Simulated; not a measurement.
# How long does CCSD(T) take for C2H7OPSi?

C2H7OPSi (SMILES CC(=O)[SiH2]P) has 12 atoms, and is taken here as neutral and with spin multiplicity 1. A run at the CCSD(T)/def2-SVP level (113 basis functions) took 17 s, on 2 threads of an Intel Xeon at 2.7 GHz. Every run below took under a minute.

Neighbour distances include: Si–P 2.28 Å, Si–C 1.95 Å, C–O 1.21 Å, C–C 1.51 Å. Single points, computed with an electronic-structure code. Each one ran with 2 threads of an Intel Xeon at 2.7 GHz.
- MP2 (def2-TZVPP, 275 functions; 13 frozen orbitals): 14 s; energy −785.25765 hartree, correlation energy −0.84076 hartree
- CCSD(T) (def2-SVP, 113 functions; 13 frozen orbitals): 17 s; energy −784.77516 hartree, correlation energy −0.75967 hartree

No ratio is drawn from the two times, since the runs differ in settings.

Another geometry was used too. Neighbour distances include: Si–P 2.24 Å, Si–C 1.93 Å, C–O 1.21 Å, C–C 1.50 Å. Single point, run with an electronic-structure code. Settings: def2-SVP (113 functions); no search from other starts. r²SCAN-D4 took 2.7 s on 2 threads of an Intel Xeon at 2.7 GHz. Result: energy −786.02321 hartree.

The CCSD(T)/def2-SVP run was launched with `dft run input.yaml --threads 2 --pin off --max-ram 4350MiB --events-out events.jsonl --progress --plain --runs-dir runs`.

Times are wall-clock times, each measured once on a shared host, where other jobs can slow it. The program was a development build of December 2026, and later builds may differ in speed. Unless noted, its times include a search for a lower state from other starts. The results hold for the settings shown, and need not be converged.
